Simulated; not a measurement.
# HgS2: results and run times by method

HgS2 has 3 atoms, and is taken here with a charge of −1 and with spin multiplicity 2. A run at the CCSD(T)/def2-TZVPD level (138 basis functions) took 88 s, on 4 threads of an Arm Neoverse V1, building on an earlier run.

Neighbour distances: Hg–S 2.30 Å. Single points, run with an electronic-structure code. Settings: def2-TZVPD (138 functions); unrestricted; no search from other starts; core potential; started from an earlier run. Each run used 4 threads of an Arm Neoverse V1.

| Method | Energy (hartree) | Correlation energy (hartree) | Wall time | Notes |
| --- | --- | --- | --- | --- |
| BLYP-D4 | −949.97701 | – | 9.0 s |  |
| PBE-D4 | −949.69143 | – | 8.0 s |  |
| r²SCAN-D4 | −950.00233 | – | 66 s | also forces |
| PBE0-D4 | −949.70181 | – | 16 s |  |
| r²SCAN0-D4 | −949.92580 | – | 32 s |  |
| ωB97X-V | −949.80597 | – | 73 s |  |
| RPA@PBE | −948.76728 | −1.17127 | 16 s | 10 frozen orbitals |
| CCSD(T) | −948.48175 | −0.81453 | 88 s | 10 frozen orbitals |

No ratio to PBE-D4 is drawn for the higher levels, because of different settings or a start from an earlier run.

The CCSD(T) run was launched with `dft run in.yaml --threads 4 --pin off --events-out ev --progress --plain --max-ram 3916MiB`.

Each time is the wall time of a single run on a shared host, where other jobs can slow it. The times of the program are those of a development build of December 2026. Results belong to these settings; their convergence is not shown here.
